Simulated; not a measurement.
# What r²SCAN and PBE0 cost for CH3F2InSe

CH3F2InSe (SMILES C[Se][In]([F])[F]) has 8 atoms, and is taken here as neutral and with spin multiplicity 3, which need not be its ground state. A run at the PBE0/def2-TZVPD level (257 basis functions) needed 34 s, on 2 threads of an Arm Neoverse V1. Every run below took under a minute.

Neighbour distances: In–Se 2.47 Å, In–F 1.94 to 1.96 Å, C–Se 1.97 Å, C–H 1.10 Å. Single point, computed with an electronic-structure code. Settings: def2-TZVPD (257 functions); unrestricted; core potential. PBE0 took 34 s on 2 threads of an Arm Neoverse V1. Result: energy −2830.84553 hartree.

Another geometry was used too. Neighbour distances: In–Se 2.53 Å, In–F 2.00 to 2.02 Å, C–Se 1.97 Å, C–H 1.09 Å. Single point, run with an electronic-structure code. Settings: def2-SVP (115 functions); unrestricted; no search from other starts; core potential. r²SCAN-D4 took 6.3 s on 2 threads of an Arm Neoverse V1. Result: energy −2830.72974 hartree.

The PBE0/def2-TZVPD run was launched with `dft run input.yaml --threads 2 --pin off --max-ram 5220MiB --events-out events.jsonl --progress --plain --runs-dir runs`.

Each time is the wall time of a single run on a shared host, where other jobs can slow it. The program was a development build of December 2026, and later builds may differ in speed. Unless noted, its times include a search for a lower state from other starts. The results hold for the settings shown, and need not be converged.
